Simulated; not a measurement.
CH2ClNSi: results and run times by method

CH2ClNSi has 6 atoms, and is taken here with a charge of +1 and with spin multiplicity 2. A run at the CCSD(T)/def2-TZVPP level (174 basis functions) took 1.8 min, on 2 threads of an Arm Neoverse V2.

Neighbour distances include: C–Cl 1.71 Å, Si–N 1.80 Å, Si–C 1.77 Å, C–N 1.27 Å. Single points, computed with an electronic-structure code. Settings: unrestricted. Hardware for each run: 2 threads of an Arm Neoverse V2.

Method     Basis                       Energy (hartree)  Correlation energy (hartree)  Wall time  Notes
PBE-D4     def2-TZVPP (174 functions)  −842.97651        –                             3.6 s
r²SCAN-D4  def2-TZVPP (174 functions)  −843.30715        –                             9.0 s
B3LYP-D4   def2-TZVPP (174 functions)  −843.45309        –                             4.3 s
PBE0-D4    def2-TZVPP (174 functions)  −843.03254        –                             4.2 s
ωB97M-V    def2-TZVPP (174 functions)  −843.33741        –                             14 s
B2PLYP     def2-TZVPP (174 functions)  −843.08872        –                             7.0 s      12 frozen orbitals
MP2        def2-QZVPP (314 functions)  −842.28260        −0.65304                      39 s       12 frozen orbitals
CCSD(T)    def2-TZVPP (174 functions)  −842.28518        −0.68153                      1.8 min    12 frozen orbitals

No ratio to PBE-D4/def2-TZVPP is drawn for the higher levels, because of different settings or searches for a lower state.

The CCSD(T)/def2-TZVPP run was launched with:
    dft run in.yaml --threads 2 --pin off --events-out ev --progress --plain --max-ram 4352MiB

Each time is the wall time of a single run on a shared host, where other jobs can slow it. The program was a development build of December 2026, and later builds may differ in speed. Unless noted, its times include a search for a lower state from other starts. The results hold for the settings shown, and need not be converged.
